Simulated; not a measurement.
# What PBEsol and r²SCAN cost for InAl7N8

The system is a periodic cell of composition InAl7N8. A run at the r²SCAN level (96 atoms, 1×1×1 shifted k mesh) took 10 s, on one NVIDIA H100 GPU and 4 threads of an AMD EPYC 7R13 (Zen 3). Every run below took under a minute.

Cell: 96 atoms, space group P1, edges of 9.488, 10.962 and 10.162 Å, angles of 90°, 11.01 Å³ per atom. Single point with forces, populations, fields on a grid and analysis of states, computed with an electronic-structure code. Settings: plane waves to 500 eV with PAW; a 1×1×1 shifted k mesh; no spin polarisation; symmetry off. r²SCAN took 10 s on one NVIDIA H100 GPU and 4 threads of an AMD EPYC 7R13 (Zen 3). Result: gap 4.34 eV, largest force 0.139 eV/Å.

Starting cell: 96 atoms, space group P1, edges of 9.494, 10.962 and 10.142 Å, angles of 90°, 11.00 Å³ per atom. Relaxation of the atoms and part of the cell, computed with an electronic-structure code. Further output: populations and fields on a grid. Settings: plane waves to 420 eV with PAW; a 1×1×1 shifted k mesh; no spin polarisation; symmetry off. PBEsol took 10 s on one NVIDIA H100 GPU and 4 threads of an AMD EPYC 7R13 (Zen 3). Result: relaxed volume 11.01 Å³/atom, gap 3.79 eV.

The r²SCAN run was launched with `dft run in.yaml --threads 4 --pin off --max-ram 42750MiB --runs-dir r --events-out ev --progress --plain --backend cuda --devices 0, --max-vram 37GiB`.

Times are wall-clock times, each measured once on a host shared with other jobs, which makes it rough. Other jobs may have used the GPU too. The times of the program are those of a development build of December 2026. Gaps are read on the k mesh, which can miss the band edges. The results hold for the settings shown, and need not be converged.
